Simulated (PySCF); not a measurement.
# The cost of calculations on C4H7O3S

C4H7O3S (SMILES C=C(C)CS(=O)(=O)[O-]) has 15 atoms, and is taken here with a charge of −1 and with spin multiplicity 1. An NMR calculation at the PBE0/pcSseg-1 level (178 basis functions) needed 35 s in PySCF, on 1 thread of an Arm Neoverse N1.

Neighbour distances: S–O 1.48 to 1.49 Å, C–S 1.84 Å, C–C 1.34 to 1.50 Å, C–H 1.09 to 1.10 Å. NMR calculations, run with PySCF 2.14.0 (with in-house routines). Settings: pcSseg-1 (178 functions); density fitting. Each run used 1 thread of an Arm Neoverse N1.

| Method | Mean C shielding (ppm) | Mean H shielding (ppm) | HOMO–LUMO gap (eV) | Wall time | Notes |
| --- | --- | --- | --- | --- | --- |
| PBE0 | 93.2 | 27.89 | 7.07 | 35 s | continuum solvent, water |
| mPW1PW91 | 93.1 | 28.29 | 6.03 | 34 s |  |

No cost ratio is given, since the runs differ in settings.

Each time is the wall time of a single run on a shared host, where other jobs can slow it. The results hold for the settings shown, and need not be converged.
